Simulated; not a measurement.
# Timings for GaH4OF: PBE and B3LYP

GaH4OF has 7 atoms, and is taken here as neutral and with spin multiplicity 1. A geometry optimisation at the B3LYP-D4/def2-SVP level (80 basis functions) took 27 s, on 1 thread of an Arm Neoverse V1.

Neighbour distances at the start: Ga–F 1.74 Å, Ga–H 1.56 Å, O–H 0.97 to 0.99 Å. No bond of normal length joins GaH2F and H2O, which come within 2.12 Å. Geometry optimisation, run with an electronic-structure code. Settings: def2-SVP (80 functions). B3LYP-D4 took 27 s on 1 thread of an Arm Neoverse V1. Result: energy −2102.04561 hartree, dipole 3.16 D.

Neighbour distances at the start: Ga–F 1.79 Å, Ga–H 1.57 Å, O–H 0.98 Å. No bond of normal length joins GaH2F and H2O, which come within 2.18 Å. Geometry optimisation, computed with an electronic-structure code. Settings: def2-SVP (80 functions). PBE-D4 took 6.3 s on 2 threads of an AMD EPYC 9R14 (Zen 4). Result: energy −2101.51477 hartree, dipole 2.78 D.

The B3LYP-D4 run was launched with `dft run input.yaml --threads 1 --pin off --max-ram 2048MiB --backend cpu --events-out ev --progress --plain --runs-dir out`.

Times are wall-clock times, each measured once on a host shared with other jobs, which makes it rough. The times of the program are those of a development build of December 2026. Unless noted, its times include a search for a lower state from other starts. Results belong to these settings; their convergence is not shown here.
